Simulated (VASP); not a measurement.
# What PBEsol and HSE06 cost for Sr2ZrTiO6

The system is an interface cell of composition Sr2ZrTiO6. A run at the HSE06 level (10 atoms, 4×4×1 k mesh) took 48 min in VASP, with 1 MPI rank on an Intel Xeon Platinum 8259CL (Cascade Lake).

Cell: 10 atoms, edges of 3.891, 3.891 and 8.147 Å, angles of 90°. Single points with forces and stress, computed with VASP 6.6.1. Settings: no spin polarisation.

| Method | Basis | k mesh | Gap (eV) | Largest force (eV/Å) | Wall time | Hardware | Notes |
| --- | --- | --- | --- | --- | --- | --- | --- |
| PBEsol | PAW (O, Sr_sv, Ti_sv, Zr_sv), 520 eV | 5×5×2 | 1.88 | 0.023 | 86 s | 1 MPI rank, Intel Xeon Platinum 8488C (Sapphire Rapids) |  |
| r²SCAN | PAW (O, Sr_sv, Ti_sv, Zr_sv), 580 eV | 4×4×1 | 2.30 | 0.035 | 2.7 min | 1 MPI rank, Intel Xeon Platinum 8488C (Sapphire Rapids) |  |
| HSE06 | PAW (O, Sr_sv, Ti_sv, Zr_sv), 520 eV | 4×4×1 | 3.34 | 0.168 | 48 min | 1 MPI rank, Intel Xeon Platinum 8259CL (Cascade Lake) | PRECFOCK = Fast; also fields on a grid |

No ratio to PBEsol is drawn for r²SCAN or HSE06, since the runs differ in hardware or settings. The times of r²SCAN and HSE06 include a first step with PBE, which took 43 s and 1.7 min. A busy host probably lengthened the runs of PBEsol and r²SCAN.

Each step of the HSE06 run was launched with `mpirun -np 1 vasp_std > vasp.out`.

Each time is the wall time of a single run on a host shared with other jobs, which makes it rough. Gaps lie between the cell's highest filled and lowest empty level on the k mesh. The 4×4×1 mesh is coarse, and a denser one would cost more. Results belong to these settings; their convergence is not shown here.
